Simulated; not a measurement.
# Timings for C4H6BBr: HF and r²SCAN

C4H6BBr (SMILES BC=CC(=C)Br) has 12 atoms, and is taken here as neutral and with spin multiplicity 1. A run at the r²SCAN-D4/def2-SVP level (132 basis functions) needed 1.4 s, on 2 threads of an Intel Xeon 6975P-C (Granite Rapids). Every run below took under ten seconds.

Neighbour distances include: C–Br 1.92 Å, C–C 1.33 to 1.44 Å, B–C 1.54 Å, C–H 1.08 to 1.09 Å. Single points, run with an electronic-structure code. Each one ran with 2 threads of an Intel Xeon 6975P-C (Granite Rapids).

| Method | Basis | Energy (hartree) | HOMO–LUMO gap (eV) | Wall time | Notes |
| --- | --- | --- | --- | --- | --- |
| r²SCAN-D4 | def2-SVP (132 functions) | −2754.41014 | 3.31 | 1.4 s | no search from other starts |
| HF | STO-3G (49 functions) | −2722.06613 | – | 0.24 s |  |

No ratio is drawn from the two times, since the runs differ in settings.

The r²SCAN-D4/def2-SVP run was launched with `dft run input.yaml --threads 2 --pin off --max-ram 5220MiB --events-out events.jsonl --progress --plain --runs-dir runs`.

Each time is the wall time of a single run on a shared host, where other jobs can slow it. The times of the program are those of a development build of December 2026. Unless noted, its times include a search for a lower state from other starts. Results belong to these settings; their convergence is not shown here.
